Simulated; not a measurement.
# The cost of calculations on Li5Te3

Li5Te3 has 8 atoms, and is taken here as neutral and with spin multiplicity 2. A run at the CCSD(T)/def2-SVP level (123 basis functions) took 3.1 min, on 4 threads of an Arm Neoverse V1, building on an earlier run. Every run below took under five minutes.

Neighbour distances: Li–Te 2.58 to 2.81 Å, Li–Li 2.83 to 2.90 Å. Single points, run with an electronic-structure code. Settings: unrestricted; no search from other starts; core potential; started from an earlier run. Each run used 4 threads of an Arm Neoverse V1.

| Method | Basis | Energy (hartree) | Correlation energy (hartree) | Dipole (D) | Wall time | Notes |
| --- | --- | --- | --- | --- | --- | --- |
| BLYP-D4 | def2-TZVP (220 functions) | −841.87946 | – | – | 9.0 s |  |
| PBE-D4 | def2-TZVP (220 functions) | −841.91428 | – | 2.75 | 8.5 s | also forces |
| r²SCAN-D4 | def2-TZVP (220 functions) | −842.34489 | – | – | 18 s |  |
| HF | def2-TZVP (220 functions) | −838.63343 | – | – | 23 s |  |
| HSE06-D4 | def2-TZVP (220 functions) | −841.98721 | – | – | 16 s |  |
| PBE0-D4 | def2-TZVP (220 functions) | −841.99642 | – | – | 16 s |  |
| MP2 | def2-TZVP (220 functions) | −840.21632 | −1.58286 | – | 16 s | 12 frozen orbitals |
| CCSD(T) | def2-SVP (123 functions) | −839.02483 | −0.44167 | – | 3.1 min | 12 frozen orbitals |

No ratio to PBE-D4/def2-TZVP is drawn for the higher levels, since the runs differ in settings.

The CCSD(T)/def2-SVP run was launched with `dft run in.yaml --threads 4 --pin off --events-out ev --progress --plain --max-ram 4787MiB`.

Times are wall-clock times, each measured once on a host shared with other jobs, which makes it rough. The program was a development build of December 2026, and later builds may differ in speed. Results belong to these settings; their convergence is not shown here.
